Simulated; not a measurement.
Timings for Tl2TeCl6: PBEsol and r²SCAN

The system is a crystal of composition Tl2TeCl6. A relaxation of cell and atoms at the r²SCAN+rVV10 level (9 atoms, 6×6×2 k mesh) needed 4.2 min, on 4 threads of an Arm Neoverse V1. Every run below took under ten minutes.

Starting cell: 9 atoms, space group C2/m, edges of 6.831, 6.831 and 10.080 Å, angles of 90.3°, 90.3° and 35.4°, 30.27 Å³ per atom. Relaxation of cell and atoms, computed with an electronic-structure code. Settings: plane waves to 500 eV with PAW; a 6×6×2 k mesh; no spin polarisation. r²SCAN+rVV10 took 4.2 min on 4 threads of an Arm Neoverse V1. Result: relaxed volume 28.75 Å³/atom, no gap.

Starting cell: 9 atoms, space group C2/m, edges of 6.748, 6.748 and 9.110 Å, angles of 102.3°, 102.3° and 40.1°, 28.90 Å³ per atom. Relaxation of cell and atoms, run with an electronic-structure code. Settings: plane waves to 420 eV with PAW; a 6×6×2 k mesh; no spin polarisation. PBEsol took 5.4 min on 4 threads of an Arm Neoverse V1. Result: relaxed volume 30.27 Å³/atom, no gap.

The r²SCAN+rVV10 run was launched with:
    dft run input.yaml --threads 4 --pin off --max-ram 4608MiB --backend cpu --events-out ev --progress --plain --runs-dir out

Times are wall-clock times, each measured once on a shared host, where other jobs can slow it. The times of the program are those of a development build of December 2026. Results belong to these settings; their convergence is not shown here.
